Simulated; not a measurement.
# Timings for Mn2O2: PBE, PBE0 and more

Mn2O2 has 4 atoms, and is taken here as neutral and with spin multiplicity 1. A run at the PBE0-D4/def2-TZVP level (152 basis functions) needed 9.5 s, on 4 threads of an Arm Neoverse V2, building on an earlier run. Every run below took under ten seconds.

Neighbour distances: Mn–Mn 2.31 Å, Mn–O 1.73 Å. Single points, run with an electronic-structure code. Settings: def2-TZVP (152 functions); no search from other starts; started from an earlier run. Each one ran with 4 threads of an Arm Neoverse V2.

| Method | Energy (hartree) | HOMO–LUMO gap (eV) | Dipole (D) | Wall time | Notes |
| --- | --- | --- | --- | --- | --- |
| PBE-D4 | −2451.84326 | – | 0.46 | 2.9 s | also forces |
| revPBE-D4 | −2452.20955 | 0.02 | – | 2.4 s |  |
| r²SCAN-D4 | −2452.27445 | 0.40 | – | 6.0 s |  |
| HF | −2448.87150 | 5.42 | – | 8.0 s |  |
| PBE0-D4 | −2451.70866 | 2.75 | – | 9.5 s |  |

No ratio to PBE-D4 is drawn for r²SCAN-D4 or PBE0-D4, since the runs differ in settings.

The PBE0-D4 run was launched with `dft run in.yaml --threads 4 --pin off --events-out ev --progress --plain --max-ram 3916MiB`.

Each time is the wall time of a single run on a shared host, where other jobs can slow it. The times of the program are those of a development build of December 2026. The results hold for the settings shown, and need not be converged.
